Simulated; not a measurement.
What PBE and CCSD(T) cost for C3H5S

C3H5S has 9 atoms, and is taken here with a charge of +1 and with spin multiplicity 1. A run at the CCSD(T)/def2-TZVPP level (205 basis functions) finished in 50 s, on 2 threads of an Intel Xeon Platinum 8375C (Ice Lake). Every run below took under a minute.

Neighbour distances: C–S 1.61 to 1.70 Å, C–C 1.30 Å, S–H 1.35 Å, C–H 1.08 to 1.09 Å. Single points, run with an electronic-structure code. Settings: def2-TZVPP (205 functions). Each run used 2 threads of an Intel Xeon Platinum 8375C (Ice Lake).

Method     Energy (hartree)  Correlation energy (hartree)  HOMO–LUMO gap (eV)  Wall time  Notes
PBE-D4     −514.79957        –                             –                   2.2 s
r²SCAN-D4  −515.01891        –                             –                   4.1 s
B3LYP-D4   −515.14323        –                             –                   2.7 s
PBE0-D4    −514.82812        –                             3.73                2.8 s
ωB97M-V    −515.01654        –                             –                   6.5 s
CCSD(T)    −514.37544        −0.74746                      –                   50 s       8 frozen orbitals

With matching settings and hardware, r²SCAN-D4 took about 1.8 times as long as PBE-D4, ωB97M-V about 2.9 times and CCSD(T) about 23 times.

The CCSD(T) run was launched with:
    dft run in.yaml --threads 2 --pin off --events-out ev --progress --plain --max-ram 4352MiB

Times are wall-clock times, each measured once on a shared host, where other jobs can slow it. The program was a development build of December 2026, and later builds may differ in speed. Unless noted, its times include a search for a lower state from other starts. The results hold for the settings shown, and need not be converged.
